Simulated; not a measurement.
# How long does CCSD(T) take for C2BCl?

C2BCl (SMILES ClC1=[B-]=[C]1) has 4 atoms, and is taken here with a charge of −1 and with spin multiplicity 2. A run at the CCSD(T)/def2-SVPD level (87 basis functions) needed 19 s, on 1 thread of an Arm Neoverse V1. Every run below took under a minute.

Neighbour distances: C–Cl 1.88 Å, C–C 1.35 Å, B–C 1.44 to 1.53 Å. Single points, computed with an electronic-structure code. Settings: unrestricted. Hardware for each run: 1 thread of an Arm Neoverse V1.
- PBE0 (def2-TZVPD, 157 functions; also forces): 11 s; energy −560.89372 hartree
- MP2 (def2-TZVPPD, 162 functions; 8 frozen orbitals): 6.6 s; energy −560.38507 hartree, correlation energy −0.57282 hartree
- CCSD(T) (def2-SVPD, 87 functions; 8 frozen orbitals): 19 s; energy −560.07643 hartree, correlation energy −0.52322 hartree

No ratio to PBE0/def2-TZVPD is drawn for MP2/def2-TZVPPD or CCSD(T)/def2-SVPD, since the runs differ in settings.

Another geometry was used too. Neighbour distances: C–Cl 1.89 Å, C–C 1.38 Å, B–C 1.43 to 1.64 Å. Single point, run with an electronic-structure code. Settings: def2-SVPD (87 functions); unrestricted; no search from other starts. r²SCAN-D4 took 4.8 s on 1 thread of an Arm Neoverse V1. Result: energy −560.82685 hartree.

The CCSD(T)/def2-SVPD run was launched with `dft run input.yaml --threads 1 --pin off --max-ram 2610MiB --events-out events.jsonl --progress --plain --runs-dir runs`.

Each time is the wall time of a single run on a host shared with other jobs, which makes it rough. The program was a development build of December 2026, and later builds may differ in speed. Unless noted, its times include a search for a lower state from other starts. Results belong to these settings; their convergence is not shown here.
